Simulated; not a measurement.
# The cost of calculations on C9H28Si13

C9H28Si13 has 50 atoms, and is taken here with a charge of +1 and with spin multiplicity 2. A run at the PBE0-D4/def2-TZVP level (928 basis functions) needed 1.7 min, on one NVIDIA H100 GPU and 2 threads of an AMD EPYC 7R13 (Zen 3). Every run below took under five minutes.

Neighbour distances: Si–C 1.90 to 1.91 Å, Si–H 1.51 Å, C–H 1.11 Å. Single points, computed with an electronic-structure code. Settings: def2-TZVP (928 functions); unrestricted; no search from other starts; density fitting. Hardware for each run: one NVIDIA H100 GPU and 2 threads of an AMD EPYC 7R13 (Zen 3).
- PBE-D4 (started from an earlier run): 36 s; energy −4121.14169 hartree
- PBE0-D4: 1.7 min; energy −4121.56891 hartree
- r²SCAN0-D4 (started from an earlier run): 63 s; energy −4122.90837 hartree

No ratio to PBE-D4 is drawn for PBE0-D4 or r²SCAN0-D4, because of different settings or a start from an earlier run.

The PBE0-D4 run was launched with `dft run in.yaml --threads 2 --pin off --events-out ev --progress --plain --max-ram 32768MiB --backend cuda --devices 0, --max-vram 18GiB`.

Times are wall-clock times, each measured once on a shared host, where other jobs can slow it. Other jobs may have used the GPU too. The times of the program are those of a development build of December 2026. The results hold for the settings shown, and need not be converged.
